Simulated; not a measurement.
# How long does r²SCAN take for C2H10B2N2?

C2H10B2N2 (SMILES BNBNCC) has 16 atoms, and is taken here as neutral and with spin multiplicity 1. A run at the r²SCAN-D4/def2-SVP level (134 basis functions) took 1.6 s, on 4 threads of an Arm Neoverse V1.

Neighbour distances include: C–N 1.45 Å, C–C 1.53 Å, B–N 1.39 to 1.43 Å, N–H 1.01 Å. Single points, computed with an electronic-structure code. Hardware for each run: 4 threads of an Arm Neoverse V1.
- r²SCAN-D4 (def2-SVP, 134 functions; no search from other starts): 1.6 s; energy −241.20591 hartree
- HF (STO-3G, 40 functions): 0.15 s; energy −236.99807 hartree

No cost ratio is given, since the runs differ in settings.

The r²SCAN-D4/def2-SVP run was launched with `dft run input.yaml --threads 4 --pin off --max-ram 7830MiB --events-out events.jsonl --progress --plain --runs-dir runs`.

Times are wall-clock times, each measured once on a shared host, where other jobs can slow it. The times of the program are those of a development build of December 2026. Unless noted, its times include a search for a lower state from other starts. The results hold for the settings shown, and need not be converged.
